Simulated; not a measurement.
What PBE and CCSD(T) cost for Li4N4H8

Li4N4H8 has 16 atoms, and is taken here as neutral and with spin multiplicity 1. A run at the CCSD(T)/def2-SVP level (132 basis functions) finished in 26 s, on 4 threads of an Arm Neoverse V1, building on an earlier run. Every run below took under a minute.

Neighbour distances: Li–N 1.98 to 2.02 Å, Li–Li 2.27 to 2.50 Å, N–H 1.03 Å. Single points, computed with an electronic-structure code. Settings: no search from other starts. Each run used 4 threads of an Arm Neoverse V1.

Method      Basis                      Energy (hartree)  Correlation energy (hartree)  HOMO–LUMO gap (eV)  Wall time  Notes
LDA         def2-TZVP (228 functions)  −251.85759        –                             3.61                1.6 s      started from an earlier run
PBE-D4      def2-TZVP (228 functions)  −253.87839        –                             3.53                3.1 s      started from an earlier run; also forces
r²SCAN-D4   def2-TZVP (228 functions)  −254.09576        –                             4.31                4.6 s      started from an earlier run
HF          STO-3G (48 functions)      −249.20283        –                             11.40               0.20 s
HSE06-D4    def2-TZVP (228 functions)  −253.88688        –                             4.75                3.7 s      started from an earlier run
PBE0-D4     def2-TZVP (228 functions)  −253.90348        –                             5.47                3.5 s      started from an earlier run
r²SCANh-D4  def2-TZVP (228 functions)  −254.08115        –                             4.98                5.5 s      started from an earlier run
MP2         def2-TZVP (228 functions)  −253.63202        −1.08113                      –                   2.8 s      4 frozen orbitals; started from an earlier run
CCSD(T)     def2-SVP (132 functions)   −253.13659        −0.86006                      –                   26 s       4 frozen orbitals; started from an earlier run

No ratio to PBE-D4/def2-TZVP is drawn for the higher levels, since the runs differ in settings.

The CCSD(T)/def2-SVP run was launched with:
    dft run in.yaml --threads 4 --pin off --events-out ev --progress --plain --max-ram 4787MiB

Each time is the wall time of a single run on a shared host, where other jobs can slow it. The program was a development build of December 2026, and later builds may differ in speed. Results belong to these settings; their convergence is not shown here.
